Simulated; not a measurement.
# How long does r²SCAN take for SrSnI4?

The system is a crystal of composition SrSnI4. A relaxation of cell and atoms at the r²SCAN+rVV10 level (6 atoms, 4×4×4 k mesh) needed 3.7 min, on 2 threads of an Arm Neoverse V2. Every run below took under five minutes.

Starting cell: 6 atoms, space group I4, edges of 6.564 Å, angles of 109.9°, 109.9° and 108.6°, 36.28 Å³ per atom. Relaxation of cell and atoms, computed with an electronic-structure code. Settings: plane waves to 500 eV with PAW; a 4×4×4 k mesh; no spin polarisation. r²SCAN+rVV10 took 3.7 min on 2 threads of an Arm Neoverse V2. Result: relaxed volume 37.97 Å³/atom, gap 1.76 eV.

Starting cell: 6 atoms, space group I4, edges of 7.481 Å, angles of 98.9°, 98.9° and 133.7°, 46.38 Å³ per atom. Relaxation of cell and atoms, run with an electronic-structure code. Settings: plane waves to 420 eV with PAW; a 4×4×4 k mesh; no spin polarisation. PBEsol took 2.6 min on 2 threads of an Arm Neoverse V2. Result: relaxed volume 36.28 Å³/atom, gap 1.39 eV.

The r²SCAN+rVV10 run was launched with `dft run input.yaml --threads 2 --pin off --max-ram 2211MiB --backend cpu --events-out ev --progress --plain --runs-dir out`.

Each time is the wall time of a single run on a shared host, where other jobs can slow it. The times of the program are those of a development build of December 2026. Gaps are read on the k mesh, which can miss the band edges. The results hold for the settings shown, and need not be converged.
